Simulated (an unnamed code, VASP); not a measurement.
# Ga11Si2As11 at 3 levels of theory: results, times and hardware

The system is an interface cell of composition Ga11Si2As11. A run at the HSE06 level (24 atoms, 4×3×1 k mesh) finished in 17 s in the unnamed code, on one NVIDIA GB200 GPU and 8 threads of an Arm Neoverse V2.

Cell: 24 atoms, edges of 3.842, 5.433 and 24.520 Å, angles of 90°. Single points with forces, populations and analysis of states, run with the unnamed code. Settings: a 4×3×1 k mesh; no spin polarisation. Each one ran with one NVIDIA GB200 GPU and 8 threads of an Arm Neoverse V2.

| Method | Basis | Gap (eV) | Largest force (eV/Å) | Wall time |
| --- | --- | --- | --- | --- |
| r²SCAN | PAW, 500 eV | 0.70 | 0.043 | 2.9 s |
| HSE06 | PAW, 420 eV | 1.06 | 0.108 | 17 s |

No cost ratio is given, since the runs differ in settings.

The cell is the same as above. Single points with forces and stress, run with VASP 6.6.1. Settings: no spin polarisation.

| Method | Basis | k mesh | Gap (eV) | Largest force (eV/Å) | Hardware |
| --- | --- | --- | --- | --- | --- |
| PBEsol | PAW (As, Ga_d, Si), 400 eV | 6×4×1 | 0.30 | 0.021 | 1 MPI rank, AMD EPYC (Zen 5) |
| r²SCAN | PAW (As, Ga_d, Si), 440 eV | 4×3×1 | 0.69 | 0.047 | 1 MPI rank, Intel Xeon (Emerald Rapids) |

The HSE06 run was launched with `dft run in.yaml --threads 8 --pin off --max-ram 118750MiB --runs-dir r --events-out ev --progress --plain --backend cuda --devices 0, --max-vram 170GiB`.

Each time is the wall time of a single run on a host shared with other jobs, which makes it rough. Other jobs may have used the GPU too. The unnamed code was a development build of December 2026, and later builds may differ in speed. Gaps lie between the cell's highest filled and lowest empty level on the k mesh. Results belong to these settings; their convergence is not shown here.
